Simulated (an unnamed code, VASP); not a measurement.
# Li2MoO3: results and run times by method

The system is a crystal of composition Li2MoO3. A relaxation of cell and atoms at the r²SCAN+rVV10 level (6 atoms, 12×12×4 k mesh) needed 3.3 min in the unnamed code, on 2 threads of an AMD EPYC (Zen 3).

Starting cell: 6 atoms, space group P-6m2, edges of 3.352, 3.352 and 7.495 Å, angles of 90°, 90° and 120°, 12.16 Å³ per atom. Relaxation of cell and atoms, computed with the unnamed code. Further output: fields on a grid. Settings: plane waves to 500 eV with PAW; a 12×12×4 k mesh; no spin polarisation. r²SCAN+rVV10 took 3.3 min on 2 threads of an AMD EPYC (Zen 3). Result: relaxed volume 12.36 Å³/atom, no gap.

The cell is the same as at the start above. Single point with forces and stress, run with VASP 6.6.1. Settings: plane waves to 750 eV with PAW (Li_sv, Mo_sv, O); a 9×9×4 k mesh; no spin polarisation; PBEsol. Result: no gap, pressure 0.0 GPa, largest force 0.006 eV/Å.

The r²SCAN+rVV10 run was launched with `dft run input.yaml --threads 2 --pin off --max-ram 2211MiB --backend cpu --events-out ev --progress --plain --runs-dir out`.

Times are wall-clock times, each measured once on a shared host, where other jobs can slow it. The unnamed code was a development build of December 2026, and later builds may differ in speed. Results belong to these settings; their convergence is not shown here.
